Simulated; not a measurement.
# GaAlSiAsH: results and run times by method

GaAlSiAsH has 5 atoms, and is taken here as neutral and with spin multiplicity 1. A run at the r²SCAN-D4/def2-SVP level (105 basis functions) finished in 2.0 s, on 1 thread of an Intel Xeon 6975P-C (Granite Rapids). Every run below took under ten seconds.

Neighbour distances include: Ga–As 2.43 Å, Al–As 2.37 Å, Ga–Si 2.50 Å, Ga–Al 2.67 Å. Single points, run with an electronic-structure code. Hardware for each run: 1 thread of an Intel Xeon 6975P-C (Granite Rapids).

| Method | Basis | Energy (hartree) | HOMO–LUMO gap (eV) | Wall time | Notes |
| --- | --- | --- | --- | --- | --- |
| r²SCAN-D4 | def2-SVP (105 functions) | −4692.47467 | 0.94 | 2.0 s | no search from other starts |
| HF | STO-3G (55 functions) | −4635.26753 | – | 3.3 s |  |

No cost ratio is given, since the runs differ in settings.

The r²SCAN-D4/def2-SVP run was launched with `dft run input.yaml --threads 1 --pin off --max-ram 2610MiB --events-out events.jsonl --progress --plain --runs-dir runs`.

Times are wall-clock times, each measured once on a host shared with other jobs, which makes it rough. The program was a development build of December 2026, and later builds may differ in speed. Unless noted, its times include a search for a lower state from other starts. Results belong to these settings; their convergence is not shown here.
